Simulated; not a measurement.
# What HF and r²SCAN cost for C2H4Si

C2H4Si has 7 atoms, and is taken here with a charge of −1 and with spin multiplicity 2. A run at the r²SCAN-D4/def2-SVPD level (96 basis functions) finished in 6.0 s, on 2 threads of an AMD EPYC (Zen 3). Every run below took under ten seconds.

Neighbour distances: C–C 1.21 Å, Si–H 1.46 Å, C–H 1.07 Å. No bond of normal length joins C2H and SiH3, which come within 9.97 Å. Single points, computed with an electronic-structure code. Settings: unrestricted. Each run used 2 threads of an AMD EPYC (Zen 3).
- r²SCAN-D4 (def2-SVPD, 96 functions; no search from other starts): 6.0 s; energy −367.71940 hartree
- HF (STO-3G, 23 functions): 0.85 s; energy −362.34002 hartree

No cost ratio is given, since the runs differ in settings.

The r²SCAN-D4/def2-SVPD run was launched with `dft run input.yaml --threads 2 --pin off --max-ram 4350MiB --events-out events.jsonl --progress --plain --runs-dir runs`.

Each time is the wall time of a single run on a shared host, where other jobs can slow it. The times of the program are those of a development build of December 2026. Unless noted, its times include a search for a lower state from other starts. Results belong to these settings; their convergence is not shown here.
